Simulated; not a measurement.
NbAl15O24 at 3 levels of theory: results, times and hardware

The system is a supercell of composition NbAl15O24 with a charge of +2 per cell. A run at the HSE06 level (40 atoms, 1×1×1 shifted k mesh) finished in 8.5 s, on one NVIDIA H100 GPU and 2 threads of an AMD EPYC 7R13 (Zen 3), building on an earlier run.

Cell: 40 atoms, edges of 5.181, 10.361 and 10.361 Å, angles of 55.3°, 8.76 Å³ per atom. Single points with forces, computed with an electronic-structure code. Settings: a 1×1×1 shifted k mesh; no spin polarisation. Each run used one NVIDIA H100 GPU and 2 threads of an AMD EPYC 7R13 (Zen 3).

Method  Basis                         Gap (eV)  Largest force (eV/Å)  Wall time  Notes
PBE     PAW (an earlier set), 550 eV  3.52      0.027                 5.5 s
r²SCAN  PAW (an earlier set), 500 eV  3.92      0.085                 3.2 s
HSE06   PAW (an earlier set), 420 eV  5.13      0.418                 8.5 s      started from an earlier run; also populations and analysis of states

No ratio to PBE is drawn for r²SCAN or HSE06, since the runs differ in settings.

Each time is the wall time of a single run on a shared host, where other jobs can slow it. Other jobs may have used the GPU too. The program was a development build of December 2026, and later builds may differ in speed. Gaps lie between the cell's highest filled and lowest empty level on the k mesh. The 1×1×1 mesh is coarse, and a denser one would cost more. The results hold for the settings shown, and need not be converged.
